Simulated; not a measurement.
# CH2GeNSb: results and run times by method

CH2GeNSb has 6 atoms, and is taken here as neutral and with spin multiplicity 1. A run at the CCSD(T)/def2-SVP level (96 basis functions) finished in 15 s, on 1 thread of an Intel Xeon Platinum 8488C (Sapphire Rapids). Every run below took under a minute.

Neighbour distances include: Ge–Sb 2.55 Å, Sb–N 2.27 Å, C–Sb 2.40 Å, Ge–C 2.01 Å. Single points, run with an electronic-structure code. Settings: core potential. Each run used 1 thread of an Intel Xeon Platinum 8488C (Sapphire Rapids).
- MP2 (def2-TZVPP, 188 functions; 15 frozen orbitals): 11 s; energy −2409.03261 hartree, correlation energy −0.94629 hartree
- CCSD(T) (def2-SVP, 96 functions; 15 frozen orbitals): 15 s; energy −2408.37151 hartree, correlation energy −0.67145 hartree

No cost ratio is given, since the runs differ in settings.

Another geometry was used too. Neighbour distances include: Ge–Sb 2.55 Å, Sb–N 2.18 Å, C–Sb 2.41 Å, Ge–C 1.94 Å. Single point, run with an electronic-structure code. Settings: def2-SVP (96 functions); no search from other starts; core potential. r²SCAN-D4 took 2.3 s on 1 thread of an Intel Xeon Platinum 8488C (Sapphire Rapids). Result: energy −2410.96975 hartree.

The CCSD(T)/def2-SVP run was launched with `dft run input.yaml --threads 1 --pin off --max-ram 2610MiB --events-out events.jsonl --progress --plain --runs-dir runs`.

Times are wall-clock times, each measured once on a shared host, where other jobs can slow it. The times of the program are those of a development build of December 2026. Unless noted, its times include a search for a lower state from other starts. Results belong to these settings; their convergence is not shown here.
